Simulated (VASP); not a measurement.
# TiV: results and run times by method

The system is a crystal of composition TiV. A relaxation of cell and atoms at the r²SCAN level (2 atoms, 12×12×12 k mesh) finished in 9.6 min in VASP, with 1 MPI rank on an Intel Xeon 6975P-C (Granite Rapids). Every run below took under ten minutes.

Starting cell: 2 atoms, space group Pm-3m, edges of 3.121 Å, angles of 90°, 15.20 Å³ per atom. Relaxations of cell and atoms, computed with VASP 6.6.1. Further output: populations. Settings: plane waves to 600 eV with PAW (Ti_sv, V_sv); a 12×12×12 k mesh; spin-polarised.
- PBE: 4.9 min with 1 MPI rank on an Intel Xeon Platinum 8259CL (Cascade Lake); relaxed volume 15.24 Å³/atom, no gap, net moment 0.74 μB
- r²SCAN: 9.6 min with 1 MPI rank on an Intel Xeon 6975P-C (Granite Rapids); relaxed volume 16.33 Å³/atom, no gap, net moment 2.93 μB

No cost ratio is given, since the runs differ in hardware. The cell relaxes to 16.33 Å³ per atom with r²SCAN, against 15.24 with PBE. A busy host probably lengthened the run of PBE.

The r²SCAN run was launched with `mpirun -np 1 vasp_std > vasp.out`.

Times are wall-clock times, each measured once on a shared host, where other jobs can slow it. The results hold for the settings shown, and need not be converged.
